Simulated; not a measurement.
# BSi3H9 at 8 levels of theory: results, times and hardware

BSi3H9 (SMILES [SiH3]B[SiH2][SiH3]) has 13 atoms, and is taken here as neutral and with spin multiplicity 1. A run at the CCSD(T)/def2-TZVPP level (283 basis functions) finished in 2.0 min, on 4 threads of an Arm Neoverse V2. Every run below took under five minutes.

Neighbour distances: Si–Si 2.36 Å, B–Si 1.98 to 2.00 Å, Si–H 1.49 Å, B–H 1.20 Å. Single points, run with an electronic-structure code. Each run used 4 threads of an Arm Neoverse V2.

| Method | Basis | Energy (hartree) | Correlation energy (hartree) | HOMO–LUMO gap (eV) | Dipole (D) | Wall time | Notes |
| --- | --- | --- | --- | --- | --- | --- | --- |
| PBE-D4 | def2-TZVPP (283 functions) | −898.21384 | – | 2.96 | 0.50 | 2.8 s | also forces |
| r²SCAN-D4 | def2-TZVPP (283 functions) | −898.61690 | – | 3.41 | 0.48 | 4.9 s | also forces |
| B3LYP-D4 | def2-TZVPP (283 functions) | −898.81515 | – | 4.59 | 0.48 | 5.5 s | also forces |
| PBE0-D4 | def2-TZVPP (283 functions) | −898.31546 | – | 4.92 | – | 3.5 s |  |
| ωB97X-V | def2-TZVPP (283 functions) | −898.57746 | – | 9.28 | – | 9.0 s |  |
| B2PLYP | def2-TZVPP (283 functions) | −898.31326 | – | – | – | 6.0 s | 16 frozen orbitals |
| MP2 | def2-QZVPP (537 functions) | −897.25558 | −0.51695 | – | – | 24 s | 16 frozen orbitals |
| CCSD(T) | def2-TZVPP (283 functions) | −897.29651 | −0.58579 | – | – | 2.0 min | 16 frozen orbitals |

At the same numerical settings on the same kind of machine, r²SCAN-D4/def2-TZVPP took about 1.8 times as long as PBE-D4/def2-TZVPP, and B3LYP-D4/def2-TZVPP about 2.0 times. No ratio to PBE-D4/def2-TZVPP is drawn for the other higher levels, since the runs differ in settings.

The CCSD(T)/def2-TZVPP run was launched with `dft run in.yaml --threads 4 --pin off --events-out ev --progress --plain --max-ram 10444MiB`.

Times are wall-clock times, each measured once on a shared host, where other jobs can slow it. The program was a development build of December 2026, and later builds may differ in speed. Unless noted, its times include a search for a lower state from other starts. Results belong to these settings; their convergence is not shown here.
